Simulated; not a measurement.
# C3H3AlF at 2 levels of theory: results, times and hardware

C3H3AlF (SMILES [F][Al][C]1=CC1) has 8 atoms, and is taken here as neutral and with spin multiplicity 2. A run at the r²SCAN-D4/def2-SVP level (89 basis functions) needed 3.3 s, on 2 threads of an Intel Xeon Platinum 8259CL (Cascade Lake). Every run below took under ten seconds.

Neighbour distances: Al–F 1.66 Å, Al–C 1.99 Å, C–C 1.31 to 1.54 Å, C–H 1.06 to 1.08 Å. Single points, computed with an electronic-structure code. Settings: unrestricted. Each one ran with 2 threads of an Intel Xeon Platinum 8259CL (Cascade Lake).
- r²SCAN-D4 (def2-SVP, 89 functions; no search from other starts): 3.3 s; energy −457.95908 hartree
- HF (STO-3G, 32 functions): 0.50 s; energy −450.89301 hartree

No ratio is drawn from the two times, since the runs differ in settings. ⟨S²⟩ of the unrestricted determinant reaches 1.06, against 0.75 for a pure spin state.

The r²SCAN-D4/def2-SVP run was launched with `dft run input.yaml --threads 2 --pin off --max-ram 4350MiB --events-out events.jsonl --progress --plain --runs-dir runs`.

Each time is the wall time of a single run on a host shared with other jobs, which makes it rough. The program was a development build of December 2026, and later builds may differ in speed. Unless noted, its times include a search for a lower state from other starts. The results hold for the settings shown, and need not be converged.
